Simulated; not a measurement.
# C56H32N6: results and run times by method

C56H32N6 has 94 atoms, and is taken here with a charge of −1 and with spin multiplicity 2. A run at the B3LYP-D4/def2-SVP level (1028 basis functions) finished in 20 s, on one NVIDIA H100 GPU and 11 threads of an AMD EPYC 7R13 (Zen 3), building on an earlier run. Every run below took under a minute.

Neighbour distances: C–N 1.17 to 1.41 Å, C–C 1.40 to 1.45 Å, C–H 1.10 Å. Single points, computed with an electronic-structure code. Settings: def2-SVP (1028 functions); unrestricted; no search from other starts; density fitting. Each one ran with one NVIDIA H100 GPU and 11 threads of an AMD EPYC 7R13 (Zen 3).

| Method | Energy (hartree) | Wall time | Notes |
| --- | --- | --- | --- |
| PBE-D4 | −2477.25974 | 16 s | started from an earlier run |
| B3LYP-D4 | −2480.37224 | 20 s | started from an earlier run |
| PBE0-D4 | −2477.41041 | 24 s |  |

No ratio to PBE-D4 is drawn for B3LYP-D4 or PBE0-D4, because of different settings or a start from an earlier run. The highest filled level lies above zero in at least one run, where the extra charge is then held only by the finite basis.

The B3LYP-D4 run was launched with `dft run in.yaml --threads 11 --pin off --events-out ev --progress --plain --max-ram 174080MiB --backend cuda --devices 0, --max-vram 75GiB`.

Times are wall-clock times, each measured once on a host shared with other jobs, which makes it rough. The times of the program are those of a development build of December 2026. The results hold for the settings shown, and need not be converged.
